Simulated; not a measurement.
# What PBE and MP2 cost for C5H5N

C5H5N (SMILES C#CCCC#N) has 11 atoms, and is taken here as neutral and with spin multiplicity 1. A run at the MP2/def2-QZVPP level (486 basis functions) needed 40 s, on 4 threads of an Arm Neoverse N1. Every run below took under five minutes.

Neighbour distances: C–N 1.15 Å, C–C 1.20 to 1.54 Å, C–H 1.06 to 1.09 Å. Single points, run with an electronic-structure code. Hardware for each run: 4 threads of an Arm Neoverse N1.

| Method | Basis | Energy (hartree) | Correlation energy (hartree) | Wall time | Notes |
| --- | --- | --- | --- | --- | --- |
| LDA | def2-TZVPP | −246.04580 | – | 2.0 s |  |
| PBE-D4 | def2-TZVPP | −247.98310 | – | 3.1 s |  |
| r²SCAN-D4 | def2-TZVPP | −248.14745 | – | 6.5 s |  |
| B3LYP-D4 | def2-TZVPP | −248.31800 | – | 4.2 s |  |
| PBE0-D4 | def2-SVP (109 functions) | −247.72298 | – | 1.4 s |  |
| ωB97M-V | def2-TZVPP | −248.20332 | – | 12 s |  |
| B2PLYP | def2-TZVPP | −248.09047 | – | 9.2 s | 6 frozen orbitals |
| MP2 | def2-QZVPP (486 functions) | −247.76656 | −1.03418 | 40 s | 6 frozen orbitals |
| CCSD(T) | def2-TZVPP | −247.76891 | −1.04670 | 4.7 min | 6 frozen orbitals |

With matching settings and hardware, ωB97M-V/def2-TZVPP took about 3.9 times as long as PBE-D4/def2-TZVPP, B2PLYP/def2-TZVPP about 2.9 times and CCSD(T)/def2-TZVPP about 90 times. No ratio to PBE-D4/def2-TZVPP is drawn for PBE0-D4/def2-SVP or MP2/def2-QZVPP, since the runs differ in settings.

Neighbour distances at the start: C–N 1.17 Å, C–C 1.22 to 1.55 Å, C–H 1.08 to 1.11 Å. Geometry optimisations, computed with an electronic-structure code.

| Method | Basis | Energy (hartree) | Dipole (D) | Wall time | Hardware |
| --- | --- | --- | --- | --- | --- |
| PBE-D4 | def2-SVP (109 functions) | −247.70701 | 3.73 | 11 s | 4 threads, Arm Neoverse N1 |
| r²SCAN-D4 | def2-TZVPP | −248.14755 | 4.06 | 65 s | 4 threads, Intel Xeon at 2.5 GHz (Skylake/Cascade Lake) |
| B3LYP-D4 | def2-TZVPP | −248.31807 | 4.02 | 87 s | 4 threads, Intel Xeon at 2.5 GHz (Skylake/Cascade Lake) |

No ratio to PBE-D4/def2-SVP is drawn for r²SCAN-D4/def2-TZVPP or B3LYP-D4/def2-TZVPP, since the runs differ in hardware and settings.

The MP2/def2-QZVPP run was launched with `dft run input.yaml --threads 4 --pin off --max-ram 10240MiB --backend cpu --events-out ev --progress --plain --runs-dir out`.

Times are wall-clock times, each measured once on a host shared with other jobs, which makes it rough. The program was a development build of December 2026, and later builds may differ in speed. Unless noted, its times include a search for a lower state from other starts. Results belong to these settings; their convergence is not shown here.
